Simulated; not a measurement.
Li32S13O3: results and run times by method

The system is a periodic cell of composition Li32S13O3. A run at the HSE06 level (96 atoms, 1×1×1 k mesh) needed 16 s, on one NVIDIA GB200 GPU and 8 threads of an Arm Neoverse V2. Every run below took under a minute.

Cell: 96 atoms, space group P1, edges of 11.035 Å, angles of 90°, 14.00 Å³ per atom. Single points with forces, populations and analysis of states, computed with an electronic-structure code. Settings: a 1×1×1 k mesh; no spin polarisation. Hardware for each run: one NVIDIA GB200 GPU and 8 threads of an Arm Neoverse V2.

Method  Basis        Gap (eV)  Largest force (eV/Å)  Wall time
r²SCAN  PAW, 500 eV  3.76      0.033                 3.6 s
HSE06   PAW, 420 eV  4.27      0.076                 16 s

No ratio is drawn from the two times, since the runs differ in settings.

The HSE06 run was launched with:
    dft run in.yaml --threads 8 --pin off --max-ram 118750MiB --runs-dir r --events-out ev --progress --plain --backend cuda --devices 0, --max-vram 170GiB

Each time is the wall time of a single run on a host shared with other jobs, which makes it rough. Other jobs may have used the GPU too. The times of the program are those of a development build of December 2026. Gaps are read on the k mesh, which can miss the band edges. Results belong to these settings; their convergence is not shown here.
